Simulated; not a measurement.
# The cost of calculations on BSiNH8O3

BSiNH8O3 (SMILES O[B-](O)(O)[NH2+][SiH3]) has 14 atoms, and is taken here as neutral and with spin multiplicity 1. A run at the CCSD(T)/def2-TZVPP level (309 basis functions) needed 21 min, on 4 threads of an Arm Neoverse V1.

Neighbour distances include: Si–N 1.80 Å, B–O 1.42 to 1.44 Å, B–N 1.71 Å, Si–H 1.47 to 1.49 Å. Single points, run with an electronic-structure code. Hardware for each run: 4 threads of an Arm Neoverse V1.

| Method | Basis | Energy (hartree) | Correlation energy (hartree) | HOMO–LUMO gap (eV) | Dipole (D) | Wall time | Notes |
| --- | --- | --- | --- | --- | --- | --- | --- |
| LDA | def2-TZVPP (309 functions) | −596.36272 | – | 5.22 | – | 1.9 s |  |
| BLYP-D4 | def2-TZVPP (309 functions) | −599.83621 | – | 5.21 | – | 3.1 s |  |
| B97M-V | def2-TZVPP (309 functions) | −599.75508 | – | 5.85 | – | 13 s |  |
| r²SCAN-D4 | def2-TZVPP (309 functions) | −599.71710 | – | 6.08 | 2.96 | 7.0 s | also forces |
| HSE06-D4 | def2-TZVPP (309 functions) | −599.41948 | – | 6.97 | – | 5.5 s |  |
| PBE0-D4 | def2-TZVPP (309 functions) | −599.44177 | – | 7.75 | – | 4.5 s |  |
| r²SCAN0-D4 | def2-TZVPP (309 functions) | −599.67384 | – | 8.33 | – | 7.5 s |  |
| B2PLYP | def2-TZVPP (309 functions) | −599.56384 | – | – | – | 9.0 s | 10 frozen orbitals |
| MP2 | def2-QZVPP (595 functions) | −598.93764 | −1.28021 | – | – | 42 s | 10 frozen orbitals |
| RPA@PBE | def2-TZVPP (309 functions) | −599.45191 | −1.89200 | – | – | 11 s | 10 frozen orbitals |
| CCSD(T) | def2-TZVPP (309 functions) | −598.90323 | −1.26939 | – | – | 21 min | 10 frozen orbitals |

With matching settings and hardware, B2PLYP/def2-TZVPP took about 4.7 times as long as LDA/def2-TZVPP, RPA@PBE/def2-TZVPP about 5.5 times and CCSD(T)/def2-TZVPP about 650 times. No ratio to LDA/def2-TZVPP is drawn for r²SCAN-D4/def2-TZVPP or MP2/def2-QZVPP, since the runs differ in settings.

The CCSD(T)/def2-TZVPP run was launched with `dft run in.yaml --threads 4 --pin off --events-out ev --progress --plain --max-ram 11315MiB`.

Times are wall-clock times, each measured once on a shared host, where other jobs can slow it. The program was a development build of December 2026, and later builds may differ in speed. Unless noted, its times include a search for a lower state from other starts. The results hold for the settings shown, and need not be converged.
